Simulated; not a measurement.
# Timings for CH3LiS2: HF and r²SCAN

CH3LiS2 has 7 atoms, and is taken here as neutral and with spin multiplicity 1. A run at the r²SCAN-D4/def2-SVP level (74 basis functions) finished in 2.5 s, on 1 thread of an Intel Xeon Platinum 8259CL (Cascade Lake). Every run below took under ten seconds.

Neighbour distances include: S–S 1.93 Å, C–S 1.64 Å, Li–S 2.46 to 2.54 Å, C–H 1.07 to 1.08 Å. Single points, run with an electronic-structure code. Each one ran with 1 thread of an Intel Xeon Platinum 8259CL (Cascade Lake).
- r²SCAN-D4 (def2-SVP, 74 functions; no search from other starts): 2.5 s; energy −843.35912 hartree
- HF (STO-3G, 31 functions): 0.26 s; energy −832.73009 hartree

No ratio is drawn from the two times, since the runs differ in settings.

The r²SCAN-D4/def2-SVP run was launched with `dft run input.yaml --threads 1 --pin off --max-ram 2610MiB --events-out events.jsonl --progress --plain --runs-dir runs`.

Times are wall-clock times, each measured once on a shared host, where other jobs can slow it. The program was a development build of December 2026, and later builds may differ in speed. Unless noted, its times include a search for a lower state from other starts. The results hold for the settings shown, and need not be converged.
